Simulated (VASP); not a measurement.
# Timings for CrPbO3: LDA, PBE0 and more

The system is a crystal of composition CrPbO3. A run at the PBE0 level (5 atoms, 3×3×3 k mesh) needed 16 min in VASP, with 1 MPI rank on an Intel Xeon.

Starting cell: 5 atoms, space group Pm-3m, edges of 3.917 Å, angles of 90°, 12.02 Å³ per atom. Relaxations of cell and atoms, run with VASP 6.6.1. Further output: populations. Settings: a 7×7×7 k mesh; spin-polarised. Each run used 1 MPI rank on an AMD EPYC (Zen 5).

| Method | Basis | Relaxed volume (Å³/atom) | Gap (eV) | Net moment (μB) | Wall time |
| --- | --- | --- | --- | --- | --- |
| LDA | PAW (Cr_pv, O, Pb_d), 600 eV | 10.73 | none | 0.90 | 8.6 min |
| PBEsol-D3(BJ) | PAW (Cr_pv, O, Pb_d), 600 eV | 11.02 | none | 2.00 | 3.4 min |
| r²SCAN-D4 | PAW (Cr_pv, O, Pb_d), 660 eV | 11.35 | none | 2.00 | 12 min |

No ratio to LDA is drawn for r²SCAN-D4, since the runs differ in settings. The time of r²SCAN-D4 includes a first relaxation with PBE, which took 2.1 min.

Another cell: 5 atoms, space group Pm-3m, edges of 3.938 Å, angles of 90°, 12.22 Å³ per atom. Single point with populations and fields on a grid, computed with VASP 6.6.1. Settings: plane waves to 520 eV with PAW (Cr_pv, O, Pb_d); a 3×3×3 k mesh; spin-polarised. PBE0 took 16 min with 1 MPI rank on an Intel Xeon. Result: no gap, pressure −12.1 GPa, net moment 2.00 μB.

The time of PBE0 includes a first step with PBE, which took 15 s.

Each step of the PBE0 run was launched with `mpirun -np 1 vasp_std > vasp.out`.

Times are wall-clock times, each measured once on a host shared with other jobs, which makes it rough. The 3×3×3 mesh is coarse, and a denser one would cost more. Results belong to these settings; their convergence is not shown here.
